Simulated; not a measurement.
C2H9BOSi: results and run times by method

C2H9BOSi (SMILES B[SiH2]COC) has 14 atoms, and is taken here as neutral and with spin multiplicity 1. A run at the CCSD(T)/def2-TZVPP level (292 basis functions) finished in 4.7 min, on 4 threads of an Arm Neoverse V1.

Neighbour distances include: Si–C 1.89 Å, B–Si 2.01 Å, C–O 1.40 to 1.41 Å, Si–H 1.49 Å. Single points, run with an electronic-structure code. Each run used 4 threads of an Arm Neoverse V1.

Method     Basis                       Energy (hartree)  Correlation energy (hartree)  HOMO–LUMO gap (eV)  Dipole (D)  Wall time  Notes
PBE-D4     def2-TZVPP (292 functions)  −470.81625        –                             2.58                1.44        3.2 s      also forces
r²SCAN-D4  def2-TZVPP (292 functions)  −471.06949        –                             3.23                1.49        6.0 s      also forces
PBE0-D4    def2-TZVPP (292 functions)  −470.86927        –                             5.15                –           3.6 s
ωB97M-V    def2-TZVPP (292 functions)  −471.08693        –                             9.52                1.57        14 s       also forces
ωB97X-V    def2-TZVPP (292 functions)  −471.10830        –                             9.84                –           9.5 s
B2PLYP     def2-TZVPP (292 functions)  −470.92613        –                             –                   –           7.0 s      9 frozen orbitals
MP2        def2-QZVPP (568 functions)  −470.36014        −0.86610                      –                   –           33 s       9 frozen orbitals
CCSD(T)    def2-TZVPP (292 functions)  −470.38009        −0.90369                      –                   –           4.7 min    9 frozen orbitals

With matching settings and hardware, r²SCAN-D4/def2-TZVPP took about 1.9 times as long as PBE-D4/def2-TZVPP, and ωB97M-V/def2-TZVPP about 4.4 times. No ratio to PBE-D4/def2-TZVPP is drawn for the other higher levels, since the runs differ in settings.

The CCSD(T)/def2-TZVPP run was launched with:
    dft run in.yaml --threads 4 --pin off --events-out ev --progress --plain --max-ram 10444MiB

Each time is the wall time of a single run on a shared host, where other jobs can slow it. The times of the program are those of a development build of December 2026. Unless noted, its times include a search for a lower state from other starts. Results belong to these settings; their convergence is not shown here.
